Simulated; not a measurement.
The cost of calculations on C6H11O

C6H11O (SMILES C=C(OC)[C+](C)C) has 18 atoms, and is taken here with a charge of +1 and with spin multiplicity 1. A run at the r²SCAN-D4/def2-SVP level (153 basis functions) took 2.0 s, on 4 threads of an Arm Neoverse V1.

Neighbour distances: C–O 1.34 to 1.42 Å, C–C 1.36 to 1.45 Å, C–H 1.07 to 1.10 Å. Single points, run with an electronic-structure code. Each one ran with 4 threads of an Arm Neoverse V1.

Method     Basis                     Energy (hartree)  Wall time  Notes
r²SCAN-D4  def2-SVP (153 functions)  −309.75665        2.0 s      no search from other starts
HF         STO-3G (46 functions)     −304.42237        0.18 s

No ratio is drawn from the two times, since the runs differ in settings.

The r²SCAN-D4/def2-SVP run was launched with:
    dft run input.yaml --threads 4 --pin off --max-ram 7830MiB --events-out events.jsonl --progress --plain --runs-dir runs

Each time is the wall time of a single run on a shared host, where other jobs can slow it. The times of the program are those of a development build of December 2026. Unless noted, its times include a search for a lower state from other starts. The results hold for the settings shown, and need not be converged.
